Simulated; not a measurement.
# Timings for K5H5: PBE, B2PLYP and more

K5H5 has 10 atoms, and is taken here with a charge of −1 and with spin multiplicity 2. A run at the B2PLYP/def2-mTZVPP level (115 basis functions) needed 37 s, on 4 threads of an Arm Neoverse V1. Every run below took under five minutes.

Neighbour distances: K–K 3.69 to 4.59 Å, K–H 2.41 to 2.68 Å. Single points, computed with an electronic-structure code. Settings: unrestricted; no search from other starts. Hardware for each run: 4 threads of an Arm Neoverse V1.

| Method | Basis | Energy (hartree) | Wall time | Notes |
| --- | --- | --- | --- | --- |
| PBE-D4 | def2-TZVPD (225 functions) | −3001.50818 | 21 s | started from an earlier run |
| r²SCAN-D4 | def2-TZVPD (225 functions) | −3002.41383 | 94 s | started from an earlier run |
| PBE0-D4 | def2-TZVPD (225 functions) | −3001.74893 | 39 s | started from an earlier run |
| B2PLYP | def2-mTZVPP (115 functions) | −3001.54435 | 37 s | 25 frozen orbitals; also forces |

No ratio to PBE-D4/def2-TZVPD is drawn for r²SCAN-D4/def2-TZVPD, PBE0-D4/def2-TZVPD or B2PLYP/def2-mTZVPP, because of different settings or a start from an earlier run. The highest filled level lies above zero in at least one run, where the extra charge is then held only by the finite basis.

The B2PLYP/def2-mTZVPP run was launched with `dft run in.yaml --threads 4 --pin off --events-out ev --progress --plain --max-ram 3916MiB`.

Times are wall-clock times, each measured once on a host shared with other jobs, which makes it rough. The times of the program are those of a development build of December 2026. The results hold for the settings shown, and need not be converged.
